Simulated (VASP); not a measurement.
The cost of calculations on LiSc

The system is a crystal of composition LiSc. A run at the HSE06 level (2 atoms, 4×4×4 k mesh) took 5.6 min in VASP, with 1 MPI rank on an AMD EPYC (Zen 5).

Starting cell: 8 atoms, space group P4/mmm, edges of 6.406 Å, angles of 60°, 23.24 Å³ per atom. Relaxation of cell and atoms, run with VASP 6.6.1. Settings: plane waves to 750 eV with PAW (Li_sv, Sc_sv); a 9×9×9 k mesh; no spin polarisation. LDA took 32 min with 4 MPI ranks on an Intel Xeon 6975P-C (Granite Rapids). Result: relaxed volume 20.15 Å³/atom, no gap.

Another cell: 2 atoms, space group Pm-3m, edges of 3.217 Å, angles of 90°, 16.65 Å³ per atom. Single point with fields on a grid, run with VASP 6.6.1. Settings: plane waves to 650 eV with PAW (Li_sv, Sc_sv); a 4×4×4 k mesh; no spin polarisation. HSE06 took 5.6 min with 1 MPI rank on an AMD EPYC (Zen 5). Result: no gap, pressure 13.9 GPa.

The time of HSE06 includes a first step with PBE, which took 4.8 s.

Each step of the HSE06 run was launched with:
    mpirun -np 1 vasp_std > vasp.out

Each time is the wall time of a single run on a shared host, where other jobs can slow it. The 4×4×4 mesh is coarse, and a denser one would cost more. Results belong to these settings; their convergence is not shown here.
